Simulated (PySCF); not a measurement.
# C2HFN2S: results and run times by method

C2HFN2S (SMILES Fc1ncsn1) has 7 atoms, and is taken here as neutral and with spin multiplicity 1. A TDDFT calculation at the PBE0/def2-SVPD level (138 basis functions) finished in 9.3 s in PySCF, on 1 thread of an Arm Neoverse V2. Every run below took under a minute.

Neighbour distances include: N–S 1.62 Å, C–S 1.73 Å, C–F 1.31 Å, C–N 1.29 to 1.34 Å. TDDFT calculations with polarisability, run with PySCF 2.14.0 (with in-house routines). Settings: density fitting.

| Method | Basis | Lowest singlet excitation (eV) | HOMO–LUMO gap (eV) | Wall time | Hardware | Notes |
| --- | --- | --- | --- | --- | --- | --- |
| CAM-B3LYP | def2-SVPD (138 functions) | 5.55 | 8.86 | 8.6 s | 1 thread, Intel Xeon Platinum 8488C (Sapphire Rapids) | 3 singlets and 5 triplets; Tamm–Dancoff |
| PBE0 | def2-SVPD (138 functions) | 5.38 | 6.47 | 9.3 s | 1 thread, Arm Neoverse V2 | 6 singlets and 2 triplets |
| mPW1PW91 | def2-TZVPP (211 functions) | 5.36 | 6.44 | 17 s | 1 thread, Arm Neoverse V2 | 6 singlets |

No ratio to CAM-B3LYP/def2-SVPD is drawn for PBE0/def2-SVPD or mPW1PW91/def2-TZVPP, since the runs differ in hardware and settings.

Each time is the wall time of a single run on a shared host, where other jobs can slow it. Results belong to these settings; their convergence is not shown here.
